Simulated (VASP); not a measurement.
# Sc2S3O12 at 2 levels of theory: results, times and hardware

The system is a periodic cell of composition Sc2S3O12. A run at the r²SCAN level (34 atoms, 3×3×3 k mesh) finished in 31 min in VASP, with 1 MPI rank on an Intel Xeon 6975P-C (Granite Rapids).

Cell: 34 atoms, space group R-3c, edges of 9.097 Å, angles of 57.7°, 14.83 Å³ per atom. Single points with forces, stress and field gradients, run with VASP 6.6.1. Settings: plane waves to 520 eV with PAW (O, S, Sc_sv); a 3×3×3 k mesh; no spin polarisation. Each run used 1 MPI rank on an Intel Xeon 6975P-C (Granite Rapids).
- PBE: 22 min; gap 4.50 eV, pressure 4.3 GPa, largest force 0.718 eV/Å
- r²SCAN: 31 min; gap 5.11 eV, pressure 0.2 GPa, largest force 0.030 eV/Å

No ratio is drawn from the two times, since the runs differ in settings. From PBE to r²SCAN the gap goes from 4.50 to 5.11 eV. The time of r²SCAN includes a first step with PBE, which took 6.6 min.

Each step of the r²SCAN run was launched with `mpirun -np 1 vasp_std > vasp.out`.

Times are wall-clock times, each measured once on a shared host, where other jobs can slow it. Gaps are read on the k mesh, which can miss the band edges. The results hold for the settings shown, and need not be converged.
